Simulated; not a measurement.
# C5H5BrCl2 at 4 levels of theory: results, times and hardware

C5H5BrCl2 (SMILES C=C(Cl)C=C(Br)CCl) has 13 atoms, and is taken here as neutral and with spin multiplicity 1. A run at the CCSD(T)/def2-SVP level (163 basis functions) took 70 s, on 4 threads of an Arm Neoverse V1. Every run below took under five minutes.

Neighbour distances: C–Br 1.90 Å, C–Cl 1.76 to 1.82 Å, C–C 1.34 to 1.49 Å, C–H 1.09 to 1.10 Å. Single points, run with an electronic-structure code. Hardware for each run: 4 threads of an Arm Neoverse V1.
- PBE0 (def2-SVPD, 235 functions; also forces): 9.0 s; energy −3686.50897 hartree, HOMO–LUMO gap 5.26 eV, dipole 1.02 D
- MP2 (def2-TZVPP, 357 functions; 24 frozen orbitals): 19 s; energy −3685.17510 hartree, correlation energy −1.46683 hartree
- CCSD(T) (def2-SVP, 163 functions; 24 frozen orbitals): 70 s; energy −3684.13361 hartree, correlation energy −1.27175 hartree

No ratio to PBE0/def2-SVPD is drawn for MP2/def2-TZVPP or CCSD(T)/def2-SVP, since the runs differ in settings.

Another geometry was used too. Neighbour distances: C–Br 1.91 Å, C–Cl 1.74 to 1.80 Å, C–C 1.33 to 1.48 Å, C–H 1.08 to 1.09 Å. Single point, computed with an electronic-structure code. Settings: def2-SVP (163 functions); no search from other starts. r²SCAN-D4 took 2.9 s on 4 threads of an Arm Neoverse V1. Result: energy −3687.13257 hartree.

The CCSD(T)/def2-SVP run was launched with `dft run input.yaml --threads 4 --pin off --max-ram 7830MiB --events-out events.jsonl --progress --plain --runs-dir runs`.

Times are wall-clock times, each measured once on a host shared with other jobs, which makes it rough. The times of the program are those of a development build of December 2026. Unless noted, its times include a search for a lower state from other starts. Results belong to these settings; their convergence is not shown here.
